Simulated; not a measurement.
# Timings for CH9AlOSi2: PBE, CCSD(T) and more

CH9AlOSi2 (SMILES [SiH3]C[O][AlH][SiH3]) has 14 atoms, and is taken here as neutral and with spin multiplicity 1. A run at the CCSD(T)/def2-TZVPP level (314 basis functions) took 18 min, on 4 threads of an Arm Neoverse V2.

Neighbour distances include: Al–Si 2.46 Å, Al–O 1.69 Å, Si–C 1.89 Å, C–O 1.41 Å. Single points, run with an electronic-structure code. Hardware for each run: 4 threads of an Arm Neoverse V2.

| Method | Basis | Energy (hartree) | Correlation energy (hartree) | HOMO–LUMO gap (eV) | Dipole (D) | Wall time | Notes |
| --- | --- | --- | --- | --- | --- | --- | --- |
| PBE-D4 | def2-TZVPP (314 functions) | −939.66787 | – | 4.08 | 0.79 | 3.8 s | also forces |
| r²SCAN-D4 | def2-TZVPP (314 functions) | −940.10242 | – | 4.55 | 0.81 | 7.0 s | also forces |
| PBE0-D4 | def2-TZVPP (314 functions) | −939.75948 | – | 5.99 | – | 4.4 s |  |
| ωB97M-V | def2-TZVPP (314 functions) | −940.12157 | – | 9.68 | 0.78 | 15 s | also forces |
| ωB97X-V | def2-TZVPP (314 functions) | −940.08091 | – | 10.17 | – | 11 s |  |
| B2PLYP | def2-TZVPP (314 functions) | −939.79459 | – | – | – | 7.0 s | 17 frozen orbitals |
| MP2 | def2-QZVPP (594 functions) | −938.68189 | −0.79839 | – | – | 38 s | 17 frozen orbitals |
| CCSD(T) | def2-TZVPP (314 functions) | −938.69533 | −0.84273 | – | – | 18 min | 17 frozen orbitals |

On like hardware and at like settings, r²SCAN-D4/def2-TZVPP took about 1.8 times as long as PBE-D4/def2-TZVPP, and ωB97M-V/def2-TZVPP about 3.9 times. No ratio to PBE-D4/def2-TZVPP is drawn for the other higher levels, since the runs differ in settings.

The CCSD(T)/def2-TZVPP run was launched with `dft run in.yaml --threads 4 --pin off --events-out ev --progress --plain --max-ram 10444MiB`.

Each time is the wall time of a single run on a shared host, where other jobs can slow it. The program was a development build of December 2026, and later builds may differ in speed. Unless noted, its times include a search for a lower state from other starts. The results hold for the settings shown, and need not be converged.
